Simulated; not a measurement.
# How long does r²SCAN take for C2H8BeGe?

C2H8BeGe has 12 atoms, and is taken here as neutral and with spin multiplicity 1. A run at the r²SCAN-D4/def2-SVP level (109 basis functions) took 2.1 s, on 2 threads of an Arm Neoverse V1. Every run below took under ten seconds.

Neighbour distances include: Be–Ge 2.44 Å, C–C 1.54 Å, Be–C 1.77 Å, Ge–H 1.61 Å. Single points, run with an electronic-structure code. Hardware for each run: 2 threads of an Arm Neoverse V1.

| Method | Basis | Energy (hartree) | Wall time | Notes |
| --- | --- | --- | --- | --- |
| r²SCAN-D4 | def2-SVP (109 functions) | −2172.32553 | 2.1 s | no search from other starts |
| HF | STO-3G (41 functions) | −2145.57889 | 0.20 s |  |

No cost ratio is given, since the runs differ in settings.

The r²SCAN-D4/def2-SVP run was launched with `dft run input.yaml --threads 2 --pin off --max-ram 4350MiB --events-out events.jsonl --progress --plain --runs-dir runs`.

Times are wall-clock times, each measured once on a shared host, where other jobs can slow it. The times of the program are those of a development build of December 2026. Unless noted, its times include a search for a lower state from other starts. The results hold for the settings shown, and need not be converged.
